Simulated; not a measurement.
C2H5FGeO: results and run times by method

C2H5FGeO (SMILES FC1O[CH]1[GeH3]) has 10 atoms, and is taken here as neutral and with spin multiplicity 3, which need not be its ground state. A run at the PBE0/def2-TZVPD level (253 basis functions) took 1.8 min, on 2 threads of an Intel Xeon at 2.5 GHz (Skylake/Cascade Lake). Every run below took under five minutes.

Neighbour distances include: Ge–C 1.97 Å, C–F 1.35 Å, C–O 1.38 to 1.46 Å, C–C 1.47 Å. Single point, run with an electronic-structure code. Settings: def2-TZVPD (253 functions); unrestricted. PBE0 took 1.8 min on 2 threads of an Intel Xeon at 2.5 GHz (Skylake/Cascade Lake). Result: energy −2330.56418 hartree.

Another geometry was used too. Neighbour distances include: Ge–C 1.96 Å, C–F 1.35 Å, C–O 1.36 to 1.42 Å, C–C 1.46 Å. Single point, computed with an electronic-structure code. Settings: def2-SVP (113 functions); unrestricted; no search from other starts. r²SCAN-D4 took 15 s on 2 threads of an Intel Xeon at 2.5 GHz (Skylake/Cascade Lake). Result: energy −2330.38082 hartree.

The PBE0/def2-TZVPD run was launched with:
    dft run input.yaml --threads 2 --pin off --max-ram 5220MiB --events-out events.jsonl --progress --plain --runs-dir runs

Each time is the wall time of a single run on a shared host, where other jobs can slow it. The times of the program are those of a development build of December 2026. Unless noted, its times include a search for a lower state from other starts. Results belong to these settings; their convergence is not shown here.
